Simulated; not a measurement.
# Timings for Au3Ag: PBE, RPA@PBE and more

Au3Ag has 4 atoms, and is taken here with a charge of +1 and with spin multiplicity 4, which need not be its ground state. A run at the RPA@PBE/def2-TZVP level (160 basis functions) finished in 12 s, on 4 threads of an Arm Neoverse V1, building on an earlier run.

Neighbour distances: Au–Au 2.66 to 2.78 Å, Au–Ag 2.79 Å. Single points, run with an electronic-structure code. Settings: def2-TZVP (160 functions); unrestricted; no search from other starts; core potential; started from an earlier run. Each run used 4 threads of an Arm Neoverse V1.

| Method | Energy (hartree) | Correlation energy (hartree) | Wall time | Notes |
| --- | --- | --- | --- | --- |
| BLYP-D4 | −553.88225 | – | 7.5 s |  |
| PBE-D4 | −554.08799 | – | 5.5 s |  |
| B97M-V | −553.89071 | – | 23 s |  |
| r²SCAN-D4 | −554.16779 | – | 13 s |  |
| B3LYP-D4 | −554.14010 | – | 9.5 s |  |
| PBE0-D4 | −553.91246 | – | 9.5 s |  |
| ωB97M-V | −553.57829 | – | 91 s |  |
| PBE-QIDH | −553.20529 | – | 20 s | no frozen orbitals |
| MP2 | −551.94390 | −1.69801 | 11 s | no frozen orbitals |
| RPA@PBE | −552.37446 | −2.24647 | 12 s | no frozen orbitals |

No ratio to PBE-D4 is drawn for the higher levels, because of a start from an earlier run.

The RPA@PBE run was launched with `dft run in.yaml --threads 4 --pin off --events-out ev --progress --plain --max-ram 3916MiB`.

Each time is the wall time of a single run on a host shared with other jobs, which makes it rough. The program was a development build of December 2026, and later builds may differ in speed. Results belong to these settings; their convergence is not shown here.
